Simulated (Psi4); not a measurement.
# How long does MP3 take for PHF3?

PHF3 has 5 atoms, and is taken here as neutral and with spin multiplicity 2. A run at the MP3/def2-SVPD level (101 basis functions) took 17 s in Psi4, on 1 thread of an AMD EPYC 9R45 (Zen 5). Every run below took under five minutes.

Neighbour distances: P–F 1.52 Å, P–H 1.37 Å. Single points, run with Psi4 1.11. Settings: def2-SVPD (101 functions); unrestricted. Each run used 1 thread of an AMD EPYC 9R45 (Zen 5).
- ωB97X-V: 94 s; energy −640.92323 hartree, dipole 0.66 D
- DSD-PBEP86 (8 frozen orbitals; density fitting for correlation): 28 s; energy −640.30941 hartree
- MP3 (8 frozen orbitals): 17 s; energy −639.92994 hartree, correlation energy −0.70855 hartree

No ratio to ωB97X-V is drawn for DSD-PBEP86 or MP3, since the runs differ in settings.

The MP3 run was launched with `psi4 -n 1 calc.in calc.out`.

Times are wall-clock times, each measured once on a host shared with other jobs, which makes it rough. Results belong to these settings; their convergence is not shown here.
